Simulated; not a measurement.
# How long does HSE06 take for NaGa47N47?

The system is a supercell of composition NaGa47N47 with a charge of −1 per cell. A run at the HSE06 level (95 atoms, 1×1×1 shifted k mesh) took 28 s, on one NVIDIA H100 GPU and 4 threads of an AMD EPYC 7R13 (Zen 3), building on an earlier run. Every run below took under a minute.

Cell: 95 atoms, edges of 11.150, 11.150 and 10.487 Å, angles of 90°, 90° and 120°, 11.88 Å³ per atom. Single points with forces, run with an electronic-structure code. Settings: no spin polarisation. Each one ran with one NVIDIA H100 GPU and 4 threads of an AMD EPYC 7R13 (Zen 3).
- PBE (plane waves to 420 eV with PAW (an earlier set); 2×2×2 shifted mesh; started from an earlier run; also populations and analysis of states): 10 s; gap 2.08 eV, largest force 0.098 eV/Å
- r²SCAN (plane waves to 500 eV with PAW (an earlier set); 1×1×1 shifted mesh): 4.7 s; gap 2.69 eV, largest force 0.232 eV/Å
- HSE06 (plane waves to 420 eV with PAW (an earlier set); 1×1×1 shifted mesh; started from an earlier run; also populations and analysis of states): 28 s; gap 3.48 eV, largest force 0.359 eV/Å

No ratio to PBE is drawn for r²SCAN or HSE06, since the runs differ in settings.

Each time is the wall time of a single run on a host shared with other jobs, which makes it rough. Other jobs may have used the GPU too. The times of the program are those of a development build of December 2026. Gaps lie between the cell's highest filled and lowest empty level on the k mesh. The results hold for the settings shown, and need not be converged.
